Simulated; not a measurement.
# How long does r²SCAN take for PdPb2?

The system is a crystal of composition PdPb2. A relaxation of cell and atoms at the r²SCAN level (6 atoms, 8×8×8 k mesh) took 47 s, on 4 threads of an Arm Neoverse V2. Every run below took under five minutes.

Starting cell: 6 atoms, space group I4/mcm, edges of 5.727 Å, angles of 105.4°, 105.4° and 118°, 23.70 Å³ per atom. Relaxations of cell and atoms, computed with an electronic-structure code. Settings: an 8×8×8 k mesh; no spin polarisation.
- PBE (plane waves to 420 eV with PAW): 2.5 min on 1 thread of an Arm Neoverse V1; relaxed volume 24.37 Å³/atom, no gap
- r²SCAN (plane waves to 500 eV with PAW): 47 s on 4 threads of an Arm Neoverse V2; relaxed volume 23.63 Å³/atom, no gap

No ratio is drawn from the two times, since the runs differ in hardware and settings.

The r²SCAN run was launched with `dft run input.yaml --threads 4 --pin off --max-ram 8192MiB --backend cpu --events-out ev --progress --plain --runs-dir out`.

Each time is the wall time of a single run on a shared host, where other jobs can slow it. The program was a development build of December 2026, and later builds may differ in speed. The results hold for the settings shown, and need not be converged.
